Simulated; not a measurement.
What PBE and CCSD(T) cost for C3H5ClO2

C3H5ClO2 (SMILES COC=C(O)Cl) has 11 atoms, and is taken here as neutral and with spin multiplicity 1. A run at the CCSD(T)/def2-TZVPP level (267 basis functions) needed 5.1 min, on 4 threads of an Arm Neoverse V1.

Neighbour distances include: C–Cl 1.74 Å, C–O 1.35 to 1.41 Å, C–C 1.33 Å, O–H 0.96 Å. Single points, run with an electronic-structure code. Each run used 4 threads of an Arm Neoverse V1.

Method     Basis                       Energy (hartree)  Correlation energy (hartree)  HOMO–LUMO gap (eV)  Dipole (D)  Wall time  Notes
PBE-D4     def2-TZVPP (267 functions)  −727.56589        –                             4.44                1.88        3.1 s      also forces
r²SCAN-D4  def2-TZVPP (267 functions)  −727.88033        –                             5.02                1.94        5.5 s      also forces
PBE0-D4    def2-TZVPP (267 functions)  −727.60757        –                             6.68                –           3.5 s
ωB97M-V    def2-TZVPP (267 functions)  −727.93300        –                             10.52               1.85        13 s       also forces
ωB97X-V    def2-TZVPP (267 functions)  −727.89758        –                             11.02               –           8.5 s
B2PLYP     def2-TZVPP (267 functions)  −727.71796        –                             –                   –           7.0 s      10 frozen orbitals
MP2        def2-QZVPP (505 functions)  −727.07552        −1.24370                      –                   –           30 s       10 frozen orbitals
CCSD(T)    def2-TZVPP (267 functions)  −727.04911        −1.24238                      –                   –           5.1 min    10 frozen orbitals

On like hardware and at like settings, r²SCAN-D4/def2-TZVPP took about 1.8 times as long as PBE-D4/def2-TZVPP, and ωB97M-V/def2-TZVPP about 4.3 times. No ratio to PBE-D4/def2-TZVPP is drawn for the other higher levels, since the runs differ in settings.

The CCSD(T)/def2-TZVPP run was launched with:
    dft run in.yaml --threads 4 --pin off --events-out ev --progress --plain --max-ram 10444MiB

Times are wall-clock times, each measured once on a shared host, where other jobs can slow it. The times of the program are those of a development build of December 2026. Unless noted, its times include a search for a lower state from other starts. Results belong to these settings; their convergence is not shown here.
